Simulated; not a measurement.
# Timings for Li2Pt3B: PBEsol and r²SCAN

The system is a periodic cell of composition Li2Pt3B. A relaxation of cell and atoms at the r²SCAN level (24 atoms, 5×5×5 k mesh) needed 2.0 min, on 6 threads of an Intel Xeon Platinum 8259CL (Cascade Lake). Every run below took under five minutes.

Starting cell: 24 atoms, space group P4_332, edges of 6.755 Å, angles of 90°, 12.84 Å³ per atom. Relaxations of cell and atoms, computed with an electronic-structure code. Settings: no spin polarisation.
- PBEsol (plane waves to 420 eV with PAW; 6×6×6 mesh): 1.8 min on 8 threads of an Intel Xeon at 2.5 GHz (Skylake/Cascade Lake); relaxed volume 12.85 Å³/atom, no gap
- r²SCAN (plane waves to 500 eV with PAW (an earlier set); 5×5×5 mesh): 2.0 min on 6 threads of an Intel Xeon Platinum 8259CL (Cascade Lake); relaxed volume 13.03 Å³/atom, no gap

No ratio is drawn from the two times, since the runs differ in hardware and settings.

The r²SCAN run was launched with `dft run input.yaml --threads 6 --pin off --max-ram 14336MiB --backend cpu --events-out ev --progress --plain --runs-dir out`.

Times are wall-clock times, each measured once on a shared host, where other jobs can slow it. The times of the program are those of a development build of December 2026. Results belong to these settings; their convergence is not shown here.
